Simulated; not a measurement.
# How long does r²SCAN take for CH4BInSi?

CH4BInSi has 8 atoms, and is taken here as neutral and with spin multiplicity 1. A run at the r²SCAN-D4/def2-SVP level (92 basis functions) took 6.3 s, on 1 thread of an AMD EPYC (Zen 3). Every run below took under ten seconds.

Neighbour distances include: In–Si 2.75 Å, B–Si 1.95 Å, B–C 1.44 Å, Si–H 1.51 Å. Single points, computed with an electronic-structure code. Hardware for each run: 1 thread of an AMD EPYC (Zen 3).

| Method | Basis | Energy (hartree) | Wall time | Notes |
| --- | --- | --- | --- | --- |
| r²SCAN-D4 | def2-SVP (92 functions) | −544.76359 | 6.3 s | no search from other starts; core potential |
| HF | STO-3G (50 functions) | −6032.39784 | 2.4 s |  |

No cost ratio is given, since the runs differ in settings.

The r²SCAN-D4/def2-SVP run was launched with `dft run input.yaml --threads 1 --pin off --max-ram 2610MiB --events-out events.jsonl --progress --plain --runs-dir runs`.

Times are wall-clock times, each measured once on a shared host, where other jobs can slow it. The program was a development build of December 2026, and later builds may differ in speed. Unless noted, its times include a search for a lower state from other starts. Results belong to these settings; their convergence is not shown here.
